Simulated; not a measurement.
# Al4As3N: results and run times by method

The system is a crystal of composition Al4As3N. A run at the r²SCAN level (8 atoms, 8×8×8 k mesh) took 29 s, on 4 threads of an Arm Neoverse N1.

Cell: 8 atoms, space group R-3m, edges of 12.026 Å, angles of 16.6°, 15.48 Å³ per atom. Single points with forces, stress and bands on a path, computed with an electronic-structure code. Settings: an 8×8×8 k mesh; no spin polarisation. Hardware for each run: 4 threads of an Arm Neoverse N1.

| Method | Basis | Gap (eV) | Pressure (GPa) | Largest force (eV/Å) | Wall time | Notes |
| --- | --- | --- | --- | --- | --- | --- |
| PBE | PAW, 420 eV | none | 2.7 | 0.272 | 18 s | also fields on a grid |
| r²SCAN | PAW, 500 eV | none | 0.0 | 0.000 | 29 s |  |

No ratio is drawn from the two times, since the runs differ in settings.

Starting cell: 8 atoms, space group R-3m, edges of 12.208 Å, angles of 16.4°, 15.87 Å³ per atom. Relaxation of cell and atoms, run with an electronic-structure code. Further output: fields on a grid. Settings: plane waves to 500 eV with PAW; an 8×8×8 k mesh; no spin polarisation. r²SCAN took 2.5 min on 4 threads of an Arm Neoverse N1. Result: relaxed volume 15.48 Å³/atom, no gap.

The r²SCAN (single point) run was launched with `dft run input.yaml --threads 4 --pin off --max-ram 5529MiB --backend cpu --events-out ev --progress --plain --runs-dir out`.

Each time is the wall time of a single run on a host shared with other jobs, which makes it rough. The program was a development build of December 2026, and later builds may differ in speed. Results belong to these settings; their convergence is not shown here.
